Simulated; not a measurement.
# C2H4FNS2 at 3 levels of theory: results, times and hardware

C2H4FNS2 (SMILES NC(F)=CSS) has 10 atoms, and is taken here as neutral and with spin multiplicity 3, which need not be its ground state. A run at the B2PLYP/6-31G* level (100 basis functions) finished in 52 s, on 4 threads of an AMD EPYC 7571. Every run below took under a minute.

Neighbour distances include: S–S 2.07 Å, C–S 1.73 Å, C–F 1.33 Å, C–N 1.35 Å. Single points, run with an electronic-structure code. Settings: unrestricted. Each run used 4 threads of an AMD EPYC 7571.

| Method | Basis | Energy (hartree) | Correlation energy (hartree) | Wall time | Notes |
| --- | --- | --- | --- | --- | --- |
| PBEsol-D4 | def2-SVPD (169 functions) | −1026.38348 | – | 4.6 s | no search from other starts |
| B2PLYP | 6-31G* (100 functions) | −1028.87074 | – | 52 s | 14 frozen orbitals; also forces |
| CCSD | STO-3G (42 functions) | −1015.31089 | −0.23253 | 12 s | 14 frozen orbitals |

No ratio to PBEsol-D4/def2-SVPD is drawn for B2PLYP/6-31G* or CCSD/STO-3G, since the runs differ in settings.

The B2PLYP/6-31G* run was launched with `dft run in.yaml --threads 4 --pin off --events-out ev --progress --plain --max-ram 10444MiB`.

Each time is the wall time of a single run on a shared host, where other jobs can slow it. The program was a development build of December 2026, and later builds may differ in speed. Unless noted, its times include a search for a lower state from other starts. The results hold for the settings shown, and need not be converged.
